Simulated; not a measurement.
# The cost of calculations on ZnH2I4

The system is a crystal of composition ZnH2I4. A run at the r²SCAN level (7 atoms, 4×6×4 k mesh) needed 78 s, on 1 thread of an Arm Neoverse V2. Every run below took under five minutes.

Cell: 7 atoms, space group Pm, edges of 7.999, 4.317 and 7.950 Å, angles of 90°, 104.3° and 90°, 38.00 Å³ per atom. Single points with forces and stress, run with an electronic-structure code. Settings: a 4×6×4 k mesh; no spin polarisation. Each run used 1 thread of an Arm Neoverse V2.
- PBE (plane waves to 420 eV with PAW; also DOS, populations and fields on a grid): 3.3 min; gap 1.91 eV, pressure 0.0 GPa, largest force 0.006 eV/Å
- r²SCAN (plane waves to 500 eV with PAW): 78 s; gap 2.38 eV, pressure −0.7 GPa, largest force 0.249 eV/Å

No cost ratio is given, since the runs differ in settings.

The r²SCAN run was launched with `dft run input.yaml --threads 1 --pin off --max-ram 2560MiB --backend cpu --events-out ev --progress --plain --runs-dir out`.

Each time is the wall time of a single run on a shared host, where other jobs can slow it. The program was a development build of December 2026, and later builds may differ in speed. Gaps are read on the k mesh, which can miss the band edges. The results hold for the settings shown, and need not be converged.
